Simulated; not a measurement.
# What r²SCAN and CCSD(T) cost for C6H3N3

C6H3N3 (SMILES N#CCC=C(C#N)C#N) has 12 atoms, and is taken here as neutral and with spin multiplicity 1. A run at the CCSD(T)/def2-SVP level (141 basis functions) finished in 37 s, on 4 threads of an Arm Neoverse V1.

Neighbour distances: C–N 1.16 Å, C–C 1.35 to 1.50 Å, C–H 1.09 to 1.11 Å. Single points, computed with an electronic-structure code. Each run used 4 threads of an Arm Neoverse V1.

| Method | Basis | Energy (hartree) | Correlation energy (hartree) | Wall time | Notes |
| --- | --- | --- | --- | --- | --- |
| MP2 | def2-TZVPP (321 functions) | −393.86509 | −1.47583 | 12 s | 9 frozen orbitals |
| CCSD(T) | def2-SVP (141 functions) | −393.24962 | −1.30998 | 37 s | 9 frozen orbitals |

No cost ratio is given, since the runs differ in settings.

Another geometry was used too. Neighbour distances: C–N 1.14 Å, C–C 1.34 to 1.49 Å, C–H 1.08 to 1.10 Å. Single point, computed with an electronic-structure code. Settings: def2-SVP (141 functions); no search from other starts. r²SCAN-D4 took 2.1 s on 4 threads of an Arm Neoverse V1. Result: energy −394.08245 hartree.

The CCSD(T)/def2-SVP run was launched with `dft run input.yaml --threads 4 --pin off --max-ram 7830MiB --events-out events.jsonl --progress --plain --runs-dir runs`.

Each time is the wall time of a single run on a host shared with other jobs, which makes it rough. The program was a development build of December 2026, and later builds may differ in speed. Unless noted, its times include a search for a lower state from other starts. Results belong to these settings; their convergence is not shown here.
